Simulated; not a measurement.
# CH2BNO at 8 levels of theory: results, times and hardware

CH2BNO has 6 atoms, and is taken here with a charge of +1 and with spin multiplicity 2. A run at the CCSD(T)/def2-TZVPP level (152 basis functions) needed 61 s, on 2 threads of an Arm Neoverse V2.

Neighbour distances include: C–O 1.31 Å, C–N 1.30 Å, B–N 1.43 Å, B–C 1.44 Å. Single points, computed with an electronic-structure code. Settings: unrestricted. Hardware for each run: 2 threads of an Arm Neoverse V2.

| Method | Basis | Energy (hartree) | Correlation energy (hartree) | Wall time | Notes |
| --- | --- | --- | --- | --- | --- |
| PBE-D4 | def2-TZVPP (152 functions) | −193.57819 | – | 2.0 s |  |
| r²SCAN-D4 | def2-TZVPP (152 functions) | −193.69719 | – | 4.1 s |  |
| B3LYP-D4 | def2-TZVPP (152 functions) | −193.80507 | – | 2.5 s |  |
| PBE0-D4 | def2-TZVPP (152 functions) | −193.57687 | – | 2.3 s |  |
| ωB97M-V | def2-TZVPP (152 functions) | −193.73568 | – | 8.5 s |  |
| B2PLYP | def2-TZVPP (152 functions) | −193.65187 | – | 4.2 s | 4 frozen orbitals |
| MP2 | def2-QZVPP (288 functions) | −193.41231 | −0.67506 | 17 s | 4 frozen orbitals |
| CCSD(T) | def2-TZVPP (152 functions) | −193.40831 | −0.67958 | 61 s | 4 frozen orbitals |

No ratio to PBE-D4/def2-TZVPP is drawn for the higher levels, because of different settings or searches for a lower state.

The CCSD(T)/def2-TZVPP run was launched with `dft run in.yaml --threads 2 --pin off --events-out ev --progress --plain --max-ram 4352MiB`.

Each time is the wall time of a single run on a shared host, where other jobs can slow it. The program was a development build of December 2026, and later builds may differ in speed. Unless noted, its times include a search for a lower state from other starts. Results belong to these settings; their convergence is not shown here.
